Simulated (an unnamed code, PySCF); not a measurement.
# The cost of calculations on C4H14Si2

C4H14Si2 (SMILES CC[SiH](C)C[SiH3]) has 20 atoms, and is taken here as neutral and with spin multiplicity 1. A run at the CCSD(T)/def2-SVP level (162 basis functions) finished in 42 s in the unnamed code, on 4 threads of an Arm Neoverse V1.

Neighbour distances: Si–C 1.90 to 1.91 Å, C–C 1.52 Å, Si–H 1.46 to 1.48 Å, C–H 1.08 to 1.09 Å. NMR calculations, run with PySCF 2.14.0 (with in-house routines). Settings: density fitting. Each run used 1 thread of an Arm Neoverse V1.
- LDA (6-311G**, 208 functions): mean C shielding 183.6 ppm, mean H shielding 29.95 ppm, HOMO–LUMO gap 6.45 eV
- PBE0 (cc-pVDZ, 162 functions): mean C shielding 195.9 ppm, mean H shielding 30.27 ppm, HOMO–LUMO gap 8.94 eV
- ωB97X (MINI, 52 functions; continuum solvent, benzene; also field gradients): mean C shielding 227.8 ppm, mean H shielding 30.17 ppm, HOMO–LUMO gap 15.87 eV

No ratio to LDA/6-311G** is drawn for PBE0/cc-pVDZ or ωB97X/MINI, since the runs differ in settings.

Another geometry was used too. Neighbour distances: Si–C 1.88 to 1.89 Å, C–C 1.53 Å, Si–H 1.50 Å, C–H 1.10 to 1.11 Å. Single points, run with the unnamed code. Each run used 4 threads of an Arm Neoverse V1.
- MP2 (def2-TZVPP, 404 functions; 14 frozen orbitals): 13 s; energy −738.56766 hartree, correlation energy −0.97087 hartree
- CCSD(T) (def2-SVP, 162 functions; 14 frozen orbitals): 42 s; energy −738.12798 hartree, correlation energy −0.90933 hartree

No cost ratio is given, since the runs differ in settings.

Another geometry was used too. Neighbour distances: Si–C 1.90 to 1.91 Å, C–C 1.52 Å, Si–H 1.47 to 1.48 Å, C–H 1.09 Å. Single point, run with the unnamed code. Settings: def2-SVP (162 functions); no search from other starts. r²SCAN-D4 took 2.7 s on 4 threads of an Arm Neoverse V1. Result: energy −739.40412 hartree.

The CCSD(T)/def2-SVP run was launched with `dft run input.yaml --threads 4 --pin off --max-ram 7830MiB --events-out events.jsonl --progress --plain --runs-dir runs`.

Each time is the wall time of a single run on a host shared with other jobs, which makes it rough. The times of the unnamed code are those of a development build of December 2026. Unless noted, its times include a search for a lower state from other starts. Results belong to these settings; their convergence is not shown here.
